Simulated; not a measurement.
# How long does r²SCAN take for C3H6BeLi?

C3H6BeLi has 11 atoms, and is taken here as neutral and with spin multiplicity 2. A run at the r²SCAN-D4/def2-SVP level (90 basis functions) took 3.6 s, on 2 threads of an Arm Neoverse V1.

Neighbour distances include: C–C 1.33 Å, Be–C 1.61 to 1.72 Å, Li–C 1.96 Å, Li–Be 2.37 Å. No bond of normal length joins C3H4BeLi, H and H, which come within 0.81 Å. Single points, computed with an electronic-structure code. Settings: unrestricted. Each one ran with 2 threads of an Arm Neoverse V1.
- r²SCAN-D4 (def2-SVP, 90 functions; no search from other starts): 3.6 s; energy −139.84562 hartree
- HF (STO-3G, 31 functions): 0.42 s; energy −137.29362 hartree

No cost ratio is given, since the runs differ in settings. ⟨S²⟩ of the unrestricted determinant reaches 0.96, against 0.75 for a pure spin state.

The r²SCAN-D4/def2-SVP run was launched with `dft run input.yaml --threads 2 --pin off --max-ram 4350MiB --events-out events.jsonl --progress --plain --runs-dir runs`.

Each time is the wall time of a single run on a shared host, where other jobs can slow it. The program was a development build of December 2026, and later builds may differ in speed. Unless noted, its times include a search for a lower state from other starts. The results hold for the settings shown, and need not be converged.
